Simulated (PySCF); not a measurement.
# How long does ωB97X take for C7H11CeO2?

C7H11CeO2 has 21 atoms, and is taken here as neutral and with spin multiplicity 1. A run at the ωB97X level (214 basis functions) took 26 s in PySCF, on 4 threads of an Arm Neoverse V2, building on an earlier run. Every run below took under a minute.

Neighbour distances include: Ce–O 2.15 Å, Ce–C 2.83 to 2.84 Å, C–O 1.38 Å, C–C 1.41 to 1.42 Å. Single points with forces, run with PySCF 2.14.0. Settings: Ce lcecp-1-SVP with ECP47, C def2-SVP, H def2-SVP, O def2-SVP (214 functions); density fitting; one f electron in the core, outside the multiplicity; started from an earlier run. Hardware for each run: 4 threads of an Arm Neoverse V2.

| Method | Energy (hartree) | HOMO–LUMO gap (eV) | Dipole (D) | Wall time |
| --- | --- | --- | --- | --- |
| BP86 | −455.92697 | 3.40 | 0.81 | 18 s |
| ωB97X | −455.75766 | 9.04 | 0.77 | 26 s |

No ratio is drawn from the two times, because of a start from an earlier run.

The ωB97X run was launched with `OMP_NUM_THREADS=4 python run.py`.

Each time is the wall time of a single run on a host shared with other jobs, which makes it rough. The results hold for the settings shown, and need not be converged.
